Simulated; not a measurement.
# C42H24 at 7 levels of theory: results, times and hardware

C42H24 (SMILES c1ccc2c(c1)ccc1c2ccc2c1ccc1c2ccc2c3ccc4c5ccc6ccccc6c5ccc4c3ccc12) has 66 atoms, and is taken here as neutral and with spin multiplicity 1. A run at the B2PLYP/def2-SVP level (708 basis functions) took 11 s, on one NVIDIA H100 GPU and 2 threads of an AMD EPYC 7R13 (Zen 3), building on an earlier run. Every run below took under a minute.

Neighbour distances: C–C 1.37 to 1.45 Å, C–H 1.09 Å. Single points, computed with an electronic-structure code. Settings: no search from other starts; density fitting. Each one ran with one NVIDIA H100 GPU and 2 threads of an AMD EPYC 7R13 (Zen 3).

| Method | Basis | Energy (hartree) | HOMO–LUMO gap (eV) | Wall time | Notes |
| --- | --- | --- | --- | --- | --- |
| PBE-D4 | def2-SVP (708 functions) | −1611.99507 | 2.65 | 6.5 s | started from an earlier run; also forces |
| r²SCAN-D4 | def2-SVP (708 functions) | −1613.01798 | 2.84 | 6.5 s | started from an earlier run |
| HF | 6-31G (426 functions) | −1603.99997 | 8.67 | 2.4 s |  |
| B3LYP-D4 | def2-SVP (708 functions) | −1614.08324 | 3.80 | 5.5 s | started from an earlier run |
| PBE0-D4 | def2-SVP (708 functions) | −1612.13058 | 4.10 | 8.0 s | started from an earlier run; also forces |
| r²SCANh-D4 | def2-SVP (708 functions) | −1612.94586 | 3.39 | 7.0 s | started from an earlier run |
| B2PLYP | def2-SVP (708 functions) | −1612.16239 | – | 11 s | 42 frozen orbitals; started from an earlier run |

No ratio to PBE-D4/def2-SVP is drawn for the higher levels, because of different settings or a start from an earlier run.

The B2PLYP/def2-SVP run was launched with `dft run in.yaml --threads 2 --pin off --events-out ev --progress --plain --max-ram 22528MiB --backend cuda --devices 0, --max-vram 18GiB`.

Each time is the wall time of a single run on a shared host, where other jobs can slow it. Other jobs may have used the GPU too. The program was a development build of December 2026, and later builds may differ in speed. The results hold for the settings shown, and need not be converged.
